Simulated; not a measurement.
# Timings for C4H16O5Si2: PBE, CCSD(T) and more

C4H16O5Si2 has 27 atoms, and is taken here as neutral and with spin multiplicity 1. A run at the CCSD(T)/def2-TZVP level (430 basis functions) needed 32 s, on one NVIDIA H100 GPU and 4 threads of an AMD EPYC 7R13 (Zen 3).

Neighbour distances include: Si–O 1.64 to 1.68 Å, C–O 1.40 to 1.41 Å, Si–H 1.49 to 1.50 Å, O–H 0.96 Å. No bond of normal length joins C4H12O4Si and SiH4O, which come within 2.45 Å. Single points, computed with an electronic-structure code. Each one ran with one NVIDIA H100 GPU and 4 threads of an AMD EPYC 7R13 (Zen 3).

| Method | Basis | Energy (hartree) | Dipole (D) | Wall time | Notes |
| --- | --- | --- | --- | --- | --- |
| LDA | def2-TZVPP | −1111.06328 | 0.83 | 5.6 s | also forces |
| PBE-D4 | def2-TZVPP | −1116.68601 | 0.82 | 7.0 s | also forces |
| B97M-V | def2-TZVPP | −1117.34422 | 0.87 | 8.3 s | also forces |
| r²SCAN-D4 | def2-TZVPP | −1117.27375 | 0.84 | 6.7 s | also forces |
| B3LYP-D4 | def2-TZVPP | −1117.69988 | 0.85 | 5.9 s | also forces |
| PBE0-D4 | def2-TZVPP | −1116.77236 | 0.84 | 4.9 s | also forces |
| ωB97M-V | def2-TZVPP | −1117.35910 | 0.86 | 9.8 s | also forces |
| B2PLYP | def2-TZVPP | −1116.97094 | – | 8.3 s |  |
| MP2 | def2-TZVPP | −1115.56779 | – | 7.6 s |  |
| CCSD(T) | def2-TZVP (430 functions) | −1115.68177 | – | 32 s |  |

No ratio to PBE-D4/def2-TZVPP is drawn for the higher levels, because of different settings or a GPU on a shared host.

Times are wall-clock times, each measured once on a shared host, where other jobs can slow it. Other jobs may have used the GPU too. The program was a development build of December 2026, and later builds may differ in speed. Unless noted, its times include a search for a lower state from other starts. Results belong to these settings; their convergence is not shown here.
